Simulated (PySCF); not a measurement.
# How long does PBE0 take for C4H5PS?

C4H5PS (SMILES C#CP1(=S)CC1) has 11 atoms, and is taken here as neutral and with spin multiplicity 1. A TDDFT calculation at the PBE0/def2-SVPD level (171 basis functions) needed 13 s in PySCF, on 1 thread of an Arm Neoverse V2. Every run below took under a minute.

Neighbour distances: P–S 1.94 Å, C–P 1.76 to 1.82 Å, C–C 1.20 to 1.55 Å, C–H 1.05 to 1.08 Å. TDDFT calculations with polarisability, computed with PySCF 2.14.0 (with in-house routines). Settings: density fitting. Hardware for each run: 1 thread of an Arm Neoverse V2.

| Method | Basis | Lowest singlet excitation (eV) | HOMO–LUMO gap (eV) | Wall time | Notes |
| --- | --- | --- | --- | --- | --- |
| KT3 | 6-31++G** (146 functions) | 3.84 | 3.74 | 17 s | 1 singlet and 5 triplets; Tamm–Dancoff |
| PBE0 | def2-SVPD (171 functions) | 4.37 | 5.66 | 13 s | 6 singlets and 2 triplets |

No cost ratio is given, since the runs differ in settings.

Times are wall-clock times, each measured once on a shared host, where other jobs can slow it. The results hold for the settings shown, and need not be converged.
